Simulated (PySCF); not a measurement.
# Na2Al2B2H8O11 at 2 levels of theory: results, times and hardware

Na2Al2B2H8O11 has 25 atoms, and is taken here as neutral and with spin multiplicity 1. An NMR calculation at the PBE0/pcSseg-1 level (341 basis functions) needed 7.8 min in PySCF, on 1 thread of an Arm Neoverse N1. Every run below took under ten minutes.

Neighbour distances include: Na–Al 2.70 to 2.78 Å, Al–O 1.66 to 1.77 Å, Na–O 2.01 to 2.85 Å, Na–B 2.86 to 2.96 Å. NMR calculations with field gradients, run with PySCF 2.14.0 (with in-house routines). Settings: density fitting. Hardware for each run: 1 thread of an Arm Neoverse N1.
- BLYP (def2-SVP, 288 functions): 9.1 min; mean H shielding 30.20 ppm, HOMO–LUMO gap 4.60 eV
- PBE0 (pcSseg-1, 341 functions): 7.8 min; mean H shielding 29.72 ppm, HOMO–LUMO gap 7.21 eV

No cost ratio is given, since the runs differ in settings.

Each time is the wall time of a single run on a host shared with other jobs, which makes it rough. The results hold for the settings shown, and need not be converged.
